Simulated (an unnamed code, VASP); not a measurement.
What r²SCAN cost for InCl3

The system is a crystal of composition InCl3. A relaxation of cell and atoms at the r²SCAN+rVV10 level (4 atoms, 6×6×6 k mesh) finished in 18 s in the unnamed code, on 2 threads of an Arm Neoverse V1.

Starting cell: 4 atoms, space group Fm-3m, edges of 4.802 Å, angles of 60°, 19.58 Å³ per atom. Relaxation of cell and atoms, computed with the unnamed code. Further output: fields on a grid. Settings: plane waves to 500 eV with PAW; a 6×6×6 k mesh; no spin polarisation. r²SCAN+rVV10 took 18 s on 2 threads of an Arm Neoverse V1. Result: relaxed volume 19.92 Å³/atom, no gap.

The cell is the same as at the start above. Single point, computed with VASP 6.6.1. Settings: plane waves to 500 eV with PAW (Cl, In_d); a 4×4×4 k mesh; no spin polarisation; PBEsol with 1 MPI rank on an AMD EPYC (Zen 5). Result: no gap, pressure −0.1 GPa.

The r²SCAN+rVV10 run was launched with:
    dft run input.yaml --threads 2 --pin off --max-ram 2211MiB --backend cpu --events-out ev --progress --plain --runs-dir out

Times are wall-clock times, each measured once on a shared host, where other jobs can slow it. The times of the unnamed code are those of a development build of December 2026. Results belong to these settings; their convergence is not shown here.
